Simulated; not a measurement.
# The cost of calculations on C3H8SSi2

C3H8SSi2 (SMILES CC#C[SiH2]S[SiH3]) has 14 atoms, and is taken here as neutral and with spin multiplicity 3, which need not be its ground state. A run at the PBE0/def2-SVPD level (199 basis functions) took 29 s, on 4 threads of an Arm Neoverse V1.

Neighbour distances include: Si–S 2.15 Å, Si–C 1.82 Å, C–C 1.22 to 1.45 Å, Si–H 1.49 Å. Single point, computed with an electronic-structure code. Settings: def2-SVPD (199 functions); unrestricted. PBE0 took 29 s on 4 threads of an Arm Neoverse V1. Result: energy −1095.21520 hartree.

Another geometry was used too. Neighbour distances include: Si–S 2.13 to 2.17 Å, Si–C 1.84 Å, C–C 1.21 to 1.44 Å, Si–H 1.45 to 1.46 Å. Single point, computed with an electronic-structure code. Settings: def2-SVP (136 functions); unrestricted; no search from other starts. r²SCAN-D4 took 6.9 s on 4 threads of an Arm Neoverse V1. Result: energy −1095.57728 hartree.

The PBE0/def2-SVPD run was launched with `dft run input.yaml --threads 4 --pin off --max-ram 7830MiB --events-out events.jsonl --progress --plain --runs-dir runs`.

Times are wall-clock times, each measured once on a shared host, where other jobs can slow it. The times of the program are those of a development build of December 2026. Unless noted, its times include a search for a lower state from other starts. The results hold for the settings shown, and need not be converged.
